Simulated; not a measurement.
# Timings for SnHSeClF: LDA, CCSD(T) and more

SnHSeClF (SMILES [F][Sn]([Cl])[SeH]) has 5 atoms, and is taken here as neutral and with spin multiplicity 2. A run at the CCSD(T)/def2-TZVPP level (185 basis functions) finished in 7.0 s, on one NVIDIA H100 GPU and 2 threads of an AMD EPYC 7R13 (Zen 3). Every run below took under a minute.

Neighbour distances: Sn–Se 2.56 Å, Sn–Cl 2.34 Å, Sn–F 1.93 Å, Se–H 1.47 Å. Single points, computed with an electronic-structure code. Settings: unrestricted; core potential.

| Method | Basis | Energy (hartree) | Correlation energy (hartree) | Dipole (D) | Wall time | Hardware | Notes |
| --- | --- | --- | --- | --- | --- | --- | --- |
| LDA | def2-TZVPP (185 functions) | −3170.77902 | – | – | 3.1 s | 2 threads, AMD EPYC 7R13 (Zen 3) |  |
| revPBE-D4 | def2-TZVPP (185 functions) | −3176.40075 | – | – | 4.4 s | 2 threads, AMD EPYC 7R13 (Zen 3) |  |
| B97M-V | def2-TZVPP (185 functions) | −3176.06241 | – | – | 17 s | 2 threads, AMD EPYC 7R13 (Zen 3) |  |
| r²SCAN-D4 | def2-TZVPP (185 functions) | −3176.66091 | – | 2.70 | 11 s | 2 threads, AMD EPYC 7R13 (Zen 3) | also forces |
| HSE06-D4 | def2-TZVPP (185 functions) | −3176.12646 | – | – | 8.5 s | 2 threads, AMD EPYC 7R13 (Zen 3) |  |
| PBE0-D4 | def2-TZVPP (185 functions) | −3176.13633 | – | – | 7.5 s | 2 threads, AMD EPYC 7R13 (Zen 3) |  |
| r²SCANh-D4 | def2-TZVPP (185 functions) | −3176.63725 | – | – | 12 s | 2 threads, AMD EPYC 7R13 (Zen 3) |  |
| PBE-QIDH | def2-TZVPP (185 functions) | −3175.51718 | – | – | 11 s | 2 threads, AMD EPYC 7R13 (Zen 3) | 19 frozen orbitals |
| MP2 | def2-SVPD (131 functions) | −3172.98169 | −0.68145 | – | 18 s | 2 threads, AMD EPYC 7R13 (Zen 3) | 19 frozen orbitals; also forces |
| RPA@PBE | def2-TZVPP (185 functions) | −3174.31303 | −1.51265 | – | 8.5 s | 2 threads, AMD EPYC 7R13 (Zen 3) | 19 frozen orbitals |
| CCSD(T) | def2-TZVPP (185 functions) | −3173.93402 | −1.05743 | – | 7.0 s | 1 × NVIDIA H100 + 2 threads, AMD EPYC 7R13 (Zen 3) | 19 frozen orbitals |

No ratio to LDA/def2-TZVPP is drawn for the higher levels, because of different hardware or settings or searches for a lower state.

The CCSD(T)/def2-TZVPP run was launched with `dft run in.yaml --threads 2 --pin off --events-out ev --progress --plain --max-ram 22528MiB --backend cuda --devices 0, --max-vram 18GiB`.

Each time is the wall time of a single run on a host shared with other jobs, which makes it rough. Other jobs may have used the GPU too. The times of the program are those of a development build of December 2026. Unless noted, its times include a search for a lower state from other starts. The results hold for the settings shown, and need not be converged.
